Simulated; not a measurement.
# What HF and r²SCAN cost for SiPH2F2

SiPH2F2 (SMILES F[SiH]PF) has 6 atoms, and is taken here as neutral and with spin multiplicity 2. A run at the r²SCAN-D4/def2-SVP level (74 basis functions) finished in 6.9 s, on 1 thread of an AMD EPYC (Zen 3). Every run below took under ten seconds.

Neighbour distances include: Si–P 2.25 Å, P–F 1.64 Å, Si–F 1.62 Å, P–H 1.40 Å. Single points, computed with an electronic-structure code. Settings: unrestricted. Each run used 1 thread of an AMD EPYC (Zen 3).
- r²SCAN-D4 (def2-SVP, 74 functions; no search from other starts): 6.9 s; energy −831.24910 hartree
- HF (STO-3G, 30 functions): 0.47 s; energy −819.71730 hartree

No ratio is drawn from the two times, since the runs differ in settings.

The r²SCAN-D4/def2-SVP run was launched with `dft run input.yaml --threads 1 --pin off --max-ram 2610MiB --events-out events.jsonl --progress --plain --runs-dir runs`.

Each time is the wall time of a single run on a host shared with other jobs, which makes it rough. The times of the program are those of a development build of December 2026. Unless noted, its times include a search for a lower state from other starts. Results belong to these settings; their convergence is not shown here.
